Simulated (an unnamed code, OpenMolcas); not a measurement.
# How long does CCSD(T) take for BGeH5?

BGeH5 has 7 atoms, and is taken here with a charge of −1 and with spin multiplicity 2. A run at the CCSD(T)/aug-cc-pVDZ level (104 basis functions) took 53 s in the unnamed code, on 1 thread of an AMD EPYC 9R45 (Zen 5).

Neighbour distances: B–Ge 2.06 Å, Ge–H 1.54 Å, B–H 1.19 Å. Single points, run with the unnamed code. Settings: aug-cc-pVDZ (104 functions); unrestricted. Each run used 1 thread of an AMD EPYC 9R45 (Zen 5).

| Method | Energy (hartree) | Correlation energy (hartree) | Wall time | Notes |
| --- | --- | --- | --- | --- |
| PBE | −2104.42162 | – | 8.4 s |  |
| revPBE | −2104.62752 | – | 9.0 s |  |
| r²SCAN | −2104.76468 | – | 15 s |  |
| HF | −2102.87717 | – | 4.5 s |  |
| B3LYP | −2104.85264 | – | 12 s |  |
| PBE0 | −2104.49098 | – | 9.6 s |  |
| ωB97M-V | −2104.63718 | – | 52 s |  |
| B2PLYP | −2104.33826 | – | 14 s | 10 frozen orbitals |
| MP2 | −2103.11978 | −0.24261 | 5.4 s | 10 frozen orbitals |
| CCSD(T) | −2103.17201 | −0.29484 | 53 s | 10 frozen orbitals |

No ratio to PBE is drawn for the higher levels, because of different settings or searches for a lower state. The highest filled level lies above zero in at least one run, where the extra charge is then held only by the finite basis. MP2 gives 82 % of the correlation energy of CCSD(T).

The geometry is the same as above. Single points, computed with OpenMolcas 26.06. Settings: aug-cc-pVDZ (104 functions); unrestricted. Each one ran with 1 thread of an Arm Neoverse V1.

| Method | Energy (hartree) |
| --- | --- |
| PBE | −2104.42161 |
| r²SCAN | −2104.76458 |
| HF | −2102.87717 |
| PBE0 | −2104.49098 |

The highest filled level lies above zero in at least one run, where the extra charge is then held only by the finite basis.

The CCSD(T) run was launched with `dft run in.yaml --threads 1 --pin off --max-ram 3480MiB --events-out events.jsonl --progress --plain --runs-dir runs`.

Each time is the wall time of a single run on a shared host, where other jobs can slow it. The times of the unnamed code are those of a development build of December 2026. Unless noted, its times include a search for a lower state from other starts. The results hold for the settings shown, and need not be converged.
